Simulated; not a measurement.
# The cost of calculations on CH5B2NS

CH5B2NS (SMILES BNBC=S) has 10 atoms, and is taken here as neutral and with spin multiplicity 1. A run at the CCSD(T)/def2-TZVPP level (236 basis functions) finished in 8.9 min, on 2 threads of an Arm Neoverse V2. Every run below took under ten minutes.

Neighbour distances include: C–S 1.62 Å, B–N 1.41 to 1.42 Å, B–C 1.56 Å, N–H 1.01 Å. Single points, computed with an electronic-structure code. Each one ran with 2 threads of an Arm Neoverse V2.

| Method | Basis | Energy (hartree) | Correlation energy (hartree) | HOMO–LUMO gap (eV) | Dipole (D) | Wall time | Notes |
| --- | --- | --- | --- | --- | --- | --- | --- |
| LDA | def2-TZVPP (236 functions) | −541.07725 | – | 1.74 | – | 1.6 s |  |
| revPBE-D4 | def2-TZVPP (236 functions) | −543.75634 | – | 1.86 | – | 2.7 s |  |
| B97M-V | def2-TZVPP (236 functions) | −543.76212 | – | 2.27 | – | 13 s |  |
| r²SCAN-D4 | def2-TZVPP (236 functions) | −543.73162 | – | 2.14 | 2.23 | 6.0 s | also forces |
| BHLYP-D4 | def2-TZVPP (236 functions) | −543.78021 | – | 6.12 | – | 3.9 s |  |
| HSE06-D4 | def2-TZVPP (236 functions) | −543.51150 | – | 3.17 | – | 3.9 s |  |
| PBE0-D4 | def2-TZVPP (236 functions) | −543.52816 | – | 3.95 | – | 3.7 s |  |
| PBE-QIDH | def2-TZVPP (236 functions) | −543.41309 | – | – | – | 8.5 s | 9 frozen orbitals |
| MP2 | def2-QZVPP (448 functions) | −543.03252 | −0.78329 | – | – | 30 s | 9 frozen orbitals |
| RPA@PBE | def2-TZVPP (236 functions) | −543.41909 | −1.24250 | – | – | 7.5 s | 9 frozen orbitals |
| CCSD(T) | def2-TZVPP (236 functions) | −543.04576 | −0.81454 | – | – | 8.9 min | 9 frozen orbitals |

With matching settings and hardware, PBE-QIDH/def2-TZVPP took about 5.2 times as long as LDA/def2-TZVPP, RPA@PBE/def2-TZVPP about 4.6 times and CCSD(T)/def2-TZVPP about 320 times. No ratio to LDA/def2-TZVPP is drawn for r²SCAN-D4/def2-TZVPP or MP2/def2-QZVPP, since the runs differ in settings.

The CCSD(T)/def2-TZVPP run was launched with `dft run in.yaml --threads 2 --pin off --events-out ev --progress --plain --max-ram 4352MiB`.

Each time is the wall time of a single run on a host shared with other jobs, which makes it rough. The program was a development build of December 2026, and later builds may differ in speed. Unless noted, its times include a search for a lower state from other starts. Results belong to these settings; their convergence is not shown here.
